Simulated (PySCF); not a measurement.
# What CAM-B3LYP and PBE0 cost for C5H11S

C5H11S (SMILES CSC[C+](C)C) has 17 atoms, and is taken here with a charge of +1 and with spin multiplicity 1. An NMR calculation at the PBE0/pcSseg-1 level (164 basis functions) took 44 s in PySCF, on 1 thread of an Arm Neoverse N1. Every run below took under five minutes.

Neighbour distances: C–S 1.88 to 1.91 Å, C–C 1.43 to 1.51 Å, C–H 1.09 to 1.20 Å. TDDFT calculation with polarisability and fields on a grid, computed with PySCF 2.14.0 (with in-house routines). Settings: def2-SVPD (215 functions); density fitting. CAM-B3LYP (5 singlets and 2 triplets) took 70 s on 1 thread of an Arm Neoverse N1. Result: lowest singlet excitation 2.29 eV, HOMO–LUMO gap 5.18 eV.

The geometry is the same as above. NMR calculation with field gradients, a triplet excitation and fields on a grid, run with PySCF 2.14.0 (with in-house routines). Settings: pcSseg-1 (164 functions); density fitting. PBE0 took 44 s on 1 thread of an Arm Neoverse N1. Result: mean C shielding 71.0 ppm, mean H shielding 25.93 ppm, HOMO–LUMO gap 2.77 eV.

Times are wall-clock times, each measured once on a shared host, where other jobs can slow it. Results belong to these settings; their convergence is not shown here.
